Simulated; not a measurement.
# MgB3H3O: results and run times by method

MgB3H3O has 8 atoms, and is taken here as neutral and with spin multiplicity 1. A run at the CCSD(T)/def2-SVP level (89 basis functions) finished in 11 s, on 1 thread of an Arm Neoverse V1.

Neighbour distances: Mg–B 2.22 Å, B–O 1.42 Å, B–B 1.70 to 1.93 Å, B–H 1.19 to 1.20 Å. Single points, computed with an electronic-structure code. Each run used 1 thread of an Arm Neoverse V1.

| Method | Basis | Energy (hartree) | Correlation energy (hartree) | HOMO–LUMO gap (eV) | Dipole (D) | Wall time | Notes |
| --- | --- | --- | --- | --- | --- | --- | --- |
| PBE0 | def2-TZVPD (213 functions) | −351.41534 | – | 3.32 | 5.16 | 13 s | also forces |
| MP2 | def2-TZVPP (198 functions) | −351.04842 | −0.74683 | – | – | 6.9 s | 5 frozen orbitals |
| CCSD(T) | def2-SVP (89 functions) | −350.59736 | −0.54209 | – | – | 11 s | 5 frozen orbitals |

No ratio to PBE0/def2-TZVPD is drawn for MP2/def2-TZVPP or CCSD(T)/def2-SVP, since the runs differ in settings.

The CCSD(T)/def2-SVP run was launched with `dft run input.yaml --threads 1 --pin off --max-ram 2610MiB --events-out events.jsonl --progress --plain --runs-dir runs`.

Times are wall-clock times, each measured once on a shared host, where other jobs can slow it. The program was a development build of December 2026, and later builds may differ in speed. Unless noted, its times include a search for a lower state from other starts. Results belong to these settings; their convergence is not shown here.
